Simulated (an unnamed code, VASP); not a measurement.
# How long does r²SCAN take for CsZr2P3O12?

The system is a periodic cell of composition CsZr2P3O12. A run at the r²SCAN level (36 atoms, 3×3×3 k mesh) finished in 5.5 min in VASP, on one NVIDIA H100 GPU and 4 MPI ranks on an AMD EPYC 7R13 (Zen 3).

Starting cell: 36 atoms, space group R-3c, edges of 9.666 Å, angles of 52.7°, 14.69 Å³ per atom. Relaxation of the atoms, computed with the unnamed code. Further output: populations and field gradients. Settings: plane waves to 420 eV with PAW; a 3×3×3 k mesh; no spin polarisation; PBE. Result: gap 4.77 eV.

Cell: 36 atoms, space group R-3c, edges of 9.666 Å, angles of 52.7°, 14.69 Å³ per atom. Single point with forces, stress and field gradients, computed with VASP 6.6.1. Settings: plane waves to 580 eV with PAW (Cs_sv, O, P, Zr_sv); a 3×3×3 k mesh; no spin polarisation. r²SCAN took 5.5 min on one NVIDIA H100 GPU and 4 MPI ranks on an AMD EPYC 7R13 (Zen 3). Result: gap 5.33 eV, pressure 0.1 GPa, largest force 0.700 eV/Å.

The forces show that the atoms are well away from equilibrium. The time of r²SCAN includes a first step with PBE, which took 2.5 min. A busy host probably lengthened the run of r²SCAN.

Each step of the r²SCAN run was launched with `mpirun -np 4 vasp_std > vasp.out`.

Each time is the wall time of a single run on a shared host, where other jobs can slow it. Other jobs may have used the GPU too. The unnamed code was a development build of December 2026. Gaps are read on the k mesh, which can miss the band edges. The results hold for the settings shown, and need not be converged.
